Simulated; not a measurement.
# How long does PBE0 take for C6H11CuS?

C6H11CuS has 19 atoms, and is taken here with a charge of −1 and with spin multiplicity 2. A run at the PBE0-D4/def2-SVP level (188 basis functions) took 12 s, on 4 threads of an Intel Xeon Platinum 8581C (Emerald Rapids). Every run below took under a minute.

Neighbour distances include: Cu–S 2.25 Å, Cu–C 1.88 Å, C–S 1.86 to 1.87 Å, C–C 1.35 to 1.53 Å. Single points, computed with an electronic-structure code. Settings: def2-SVP (188 functions); unrestricted; no search from other starts. Hardware for each run: 4 threads of an Intel Xeon Platinum 8581C (Emerald Rapids).

| Method | Energy (hartree) | Wall time | Notes |
| --- | --- | --- | --- |
| PBE-D4 | −2272.65276 | 4.3 s | started from an earlier run |
| r²SCAN-D4 | −2273.19278 | 8.5 s | started from an earlier run |
| PBE0-D4 | −2272.71349 | 12 s |  |

No ratio to PBE-D4 is drawn for r²SCAN-D4 or PBE0-D4, because of different settings or a start from an earlier run. The highest filled level lies above zero in at least one run, where the extra charge is then held only by the finite basis.

The PBE0-D4 run was launched with `dft run in.yaml --threads 4 --pin off --events-out ev --progress --plain --max-ram 4787MiB`.

Each time is the wall time of a single run on a host shared with other jobs, which makes it rough. The times of the program are those of a development build of December 2026. Results belong to these settings; their convergence is not shown here.
